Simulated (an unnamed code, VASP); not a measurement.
# The cost of calculations on Ga2Si4P2

The system is an interface cell of composition Ga2Si4P2. A run at the HSE06 level (8 atoms, 4×3×2 k mesh) finished in the unnamed code, on one NVIDIA GB300 GPU and 8 threads of an Arm Neoverse V2.

Cell: 8 atoms, edges of 3.842, 5.433 and 7.690 Å, angles of 90°. Single points with forces, populations and analysis of states, run with the unnamed code. Settings: a 4×3×2 k mesh; no spin polarisation. Hardware for each run: one NVIDIA GB300 GPU and 8 threads of an Arm Neoverse V2.
- r²SCAN (plane waves to 500 eV with PAW): gap 1.16 eV, largest force 0.058 eV/Å
- HSE06 (plane waves to 420 eV with PAW): gap 1.55 eV, largest force 0.127 eV/Å

The cell is the same as above. Single points with forces and stress, computed with VASP 6.6.1. Settings: no spin polarisation.
- PBEsol (plane waves to 400 eV with PAW (Ga_d, P, Si); 6×4×3 mesh): 60 s with 1 MPI rank on an Intel Xeon; gap 0.81 eV, largest force 0.015 eV/Å
- r²SCAN (plane waves to 440 eV with PAW (Ga_d, P, Si); 4×3×2 mesh): 2.4 min with 1 MPI rank on an Intel Xeon; gap 1.17 eV, largest force 0.093 eV/Å
- HSE06 (plane waves to 400 eV with PAW (Ga_d, P, Si); 4×3×2 mesh): 73 min with 1 MPI rank on an Intel Xeon Platinum 8259CL (Cascade Lake); gap 1.56 eV, largest force 0.148 eV/Å

No ratio to PBEsol is drawn for r²SCAN or HSE06, since the runs differ in hardware or settings. The times of r²SCAN and HSE06 include a first step with PBE, which took 42 s and 27 s.

The HSE06 (unnamed code) run was launched with `dft run in.yaml --threads 8 --pin off --max-ram 76000MiB --runs-dir r --events-out ev --progress --plain --backend cuda --devices 0,`.

Times are wall-clock times, each measured once on a shared host, where other jobs can slow it. The unnamed code was a development build of December 2026. Gaps lie between the cell's highest filled and lowest empty level on the k mesh. Results belong to these settings; their convergence is not shown here.
